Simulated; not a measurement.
# MoH3SO3F at 2 levels of theory: results, times and hardware

MoH3SO3F has 9 atoms, and is taken here with a charge of −1 and with spin multiplicity 2. A run at the PBE0/def2-SVPD level (177 basis functions) took 9.9 s, on 2 threads of an Arm Neoverse V2. Every run below took under a minute.

Neighbour distances: Mo–S 2.09 Å, Mo–F 1.92 Å, Mo–O 1.84 to 1.87 Å, O–H 0.96 to 0.97 Å. Single point, run with an electronic-structure code. Settings: def2-SVPD (177 functions); unrestricted; no search from other starts; core potential. PBE0 took 9.9 s on 2 threads of an Arm Neoverse V2. Result: energy −793.11292 hartree.

Another geometry was used too. Neighbour distances: Mo–S 2.09 Å, Mo–F 1.91 Å, Mo–O 1.85 to 1.88 Å, O–H 0.96 Å. Single point with forces, run with an electronic-structure code. Settings: def2-SVPD (177 functions); restricted open-shell; core potential. PBE-D3(BJ)-ATM took 18 s on 4 threads of an Arm Neoverse V2. Result: energy −793.16489 hartree.

The PBE0 run was launched with `dft run input.yaml --threads 2 --pin off --max-ram 5220MiB --events-out events.jsonl --progress --plain --runs-dir runs`.

Times are wall-clock times, each measured once on a host shared with other jobs, which makes it rough. The program was a development build of December 2026, and later builds may differ in speed. Unless noted, its times include a search for a lower state from other starts. Results belong to these settings; their convergence is not shown here.
